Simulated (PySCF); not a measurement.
Timings for CH8OSi2: PBE, B3LYP and more

CH8OSi2 (SMILES O[SiH2]C[SiH3]) has 12 atoms, and is taken here as neutral and with spin multiplicity 1. An NMR calculation at the B3LYP/pcSseg-2 level (270 basis functions) needed 55 s in PySCF, on 1 thread of an Arm Neoverse N1.

Neighbour distances include: Si–O 1.67 Å, Si–C 1.88 Å, Si–H 1.49 to 1.50 Å, O–H 0.96 Å. NMR calculations, computed with PySCF 2.14.0 (with in-house routines). Settings: pcSseg-2 (270 functions); density fitting.

Method  Mean C shielding (ppm)  Mean H shielding (ppm)  HOMO–LUMO gap (eV)  Wall time  Hardware
KT2     186.0                   28.21                   6.18                68 s       1 thread, Arm Neoverse N1
PBE     183.5                   28.18                   6.17                66 s       1 thread, Arm Neoverse N1
B3LYP   183.5                   28.53                   7.86                55 s       1 thread, Arm Neoverse N1
PBE0    189.6                   28.34                   8.35                29 s       1 thread, Arm Neoverse V2

On like hardware and at like settings, B3LYP took about 0.83 times as long as PBE. A ratio under one can come from fewer iterations or a quieter host. No ratio to PBE is drawn for PBE0, since the runs differ in hardware.

Times are wall-clock times, each measured once on a host shared with other jobs, which makes it rough. The results hold for the settings shown, and need not be converged.
